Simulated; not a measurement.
How long does CCSD(T) take for Si2H5O2Cl?

Si2H5O2Cl (SMILES O[SiH](Cl)O[SiH3]) has 10 atoms, and is taken here as neutral and with spin multiplicity 1. A run at the CCSD(T)/def2-SVP level (107 basis functions) needed 6.0 s, on 2 threads of an Arm Neoverse V2. Every run below took under a minute.

Neighbour distances: Si–Cl 2.08 Å, Si–O 1.64 to 1.67 Å, Si–H 1.47 to 1.49 Å, O–H 0.96 Å. Single points, run with an electronic-structure code. Each one ran with 2 threads of an Arm Neoverse V2.

Method   Basis                       Energy (hartree)  Correlation energy (hartree)  HOMO–LUMO gap (eV)  Dipole (D)  Wall time  Notes
PBE0     def2-TZVPD (257 functions)  −1192.37844       –                             8.76                1.25        9.9 s      also forces
MP2      def2-TZVPP (258 functions)  −1191.22830       −0.90605                      –                   –           5.1 s      17 frozen orbitals
CCSD(T)  def2-SVP (107 functions)    −1190.50617       −0.75720                      –                   –           6.0 s      17 frozen orbitals

No ratio to PBE0/def2-TZVPD is drawn for MP2/def2-TZVPP or CCSD(T)/def2-SVP, since the runs differ in settings.

Another geometry was used too. Neighbour distances: Si–Cl 2.01 Å, Si–O 1.61 to 1.63 Å, Si–H 1.44 to 1.46 Å, O–H 0.95 Å. Single point, computed with an electronic-structure code. Settings: def2-SVP (107 functions); no search from other starts. r²SCAN-D4 took 2.3 s on 2 threads of an Arm Neoverse V2. Result: energy −1192.21118 hartree.

The CCSD(T)/def2-SVP run was launched with:
    dft run input.yaml --threads 2 --pin off --max-ram 4350MiB --events-out events.jsonl --progress --plain --runs-dir runs

Each time is the wall time of a single run on a host shared with other jobs, which makes it rough. The times of the program are those of a development build of December 2026. Unless noted, its times include a search for a lower state from other starts. The results hold for the settings shown, and need not be converged.
